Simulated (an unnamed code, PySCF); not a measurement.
C2H6Cl3NSi: results and run times by method

C2H6Cl3NSi has 13 atoms, and is taken here as neutral and with spin multiplicity 1. A run at the CCSD(T)/def2-SVP level (144 basis functions) needed 25 s in the unnamed code, on 4 threads of an Arm Neoverse V2, building on an earlier run.

Neighbour distances include: Si–Cl 2.05 to 2.07 Å, Si–N 1.69 Å, C–N 1.46 Å, C–C 1.52 Å. Single points, computed with the unnamed code. Settings: no search from other starts; started from an earlier run. Hardware for each run: 4 threads of an Arm Neoverse V2.

Method     Basis                      Energy (hartree)  Correlation energy (hartree)  HOMO–LUMO gap (eV)  Dipole (D)  Wall time  Notes
PBE-D4     def2-TZVP (277 functions)  −1804.09261       –                             5.26                2.64        4.4 s      also forces
r²SCAN-D4  def2-TZVP (277 functions)  −1804.78021       –                             5.95                –           8.5 s
HF         def2-TZVP (277 functions)  −1801.40920       –                             14.39               –           5.0 s
LC-ωPBE    def2-TZVP (277 functions)  −1804.42020       –                             12.86               –           4.9 s
PBE0-D4    def2-TZVP (277 functions)  −1804.24870       –                             7.67                –           7.0 s
ωB97X-V    def2-TZVP (277 functions)  −1804.68344       –                             12.33               –           15 s
MP2        def2-TZVP (277 functions)  −1802.62114       −1.21193                      –                   –           6.5 s      23 frozen orbitals
CCSD(T)    def2-SVP (144 functions)   −1801.72014       −1.04014                      –                   –           25 s       23 frozen orbitals

No ratio to PBE-D4/def2-TZVP is drawn for the higher levels, since the runs differ in settings.

Another geometry was used too. Neighbour distances include: Si–Cl 2.05 to 2.06 Å, Si–N 1.69 Å, C–N 1.45 Å, C–C 1.52 Å. NMR calculations, computed with PySCF 2.14.0 (with in-house routines). Settings: pcSseg-1 (177 functions); density fitting. Each run used 1 thread of an AMD EPYC.

Method  Mean C shielding (ppm)  Mean H shielding (ppm)  HOMO–LUMO gap (eV)  Notes
KT2     151.9                   29.35                   5.32
PBE0    155.0                   29.51                   7.85                also field gradients and fields on a grid

The CCSD(T)/def2-SVP run was launched with:
    dft run in.yaml --threads 4 --pin off --events-out ev --progress --plain --max-ram 4787MiB

Times are wall-clock times, each measured once on a host shared with other jobs, which makes it rough. The unnamed code was a development build of December 2026, and later builds may differ in speed. Results belong to these settings; their convergence is not shown here.
